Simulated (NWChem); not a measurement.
Timings for CH4F3NSi: HF and B3LYP

CH4F3NSi (SMILES CN[Si](F)(F)F) has 10 atoms, and is taken here as neutral and with spin multiplicity 1. A run at the B3LYP/6-31G* level (102 basis functions) took 25 s in NWChem, on 1 thread of an Intel Xeon 6975P-C (Granite Rapids). Every run below took under a minute.

Neighbour distances include: Si–F 1.58 Å, Si–N 1.67 Å, C–N 1.45 Å, N–H 1.01 Å. Single points with forces, computed with NWChem 7.3.0. Each run used 1 thread of an Intel Xeon 6975P-C (Granite Rapids).

Method  Basis                   Energy (hartree)  HOMO–LUMO gap (eV)  Dipole (D)  Wall time  Notes
HF      3-21G (66 functions)    −678.47308        17.02               3.57        4.2 s
B3LYP   6-31G* (102 functions)  −684.49927        8.31                2.91        25 s       Cartesian functions

No cost ratio is given, since the runs differ in settings.

The B3LYP/6-31G* run was launched with:
    nwchem ch4f3nsi.nw > ch4f3nsi.out

Times are wall-clock times, each measured once on a shared host, where other jobs can slow it. The results hold for the settings shown, and need not be converged.
